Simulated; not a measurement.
SiHSF2 at 2 levels of theory: results, times and hardware

SiHSF2 (SMILES F[Si](F)=[SH+]) has 5 atoms, and is taken here with a charge of +1 and with spin multiplicity 3, which need not be its ground state. A run at the PBE0/def2-TZVPD level (178 basis functions) took 68 s, on 1 thread of an AMD EPYC (Zen 3).

Neighbour distances: Si–S 2.02 Å, Si–F 1.56 Å, S–H 1.36 Å. Single point, run with an electronic-structure code. Settings: def2-TZVPD (178 functions); unrestricted. PBE0 took 68 s on 1 thread of an AMD EPYC (Zen 3). Result: energy −887.27407 hartree.

Another geometry was used too. Neighbour distances: Si–S 2.05 Å, Si–F 1.55 to 1.56 Å, S–H 1.35 Å. Single point, computed with an electronic-structure code. Settings: def2-SVP (69 functions); unrestricted; no search from other starts. r²SCAN-D4 took 7.8 s on 1 thread of an AMD EPYC (Zen 3). Result: energy −887.07392 hartree.

The PBE0/def2-TZVPD run was launched with:
    dft run input.yaml --threads 1 --pin off --max-ram 2610MiB --events-out events.jsonl --progress --plain --runs-dir runs

Each time is the wall time of a single run on a shared host, where other jobs can slow it. The times of the program are those of a development build of December 2026. Unless noted, its times include a search for a lower state from other starts. Results belong to these settings; their convergence is not shown here.
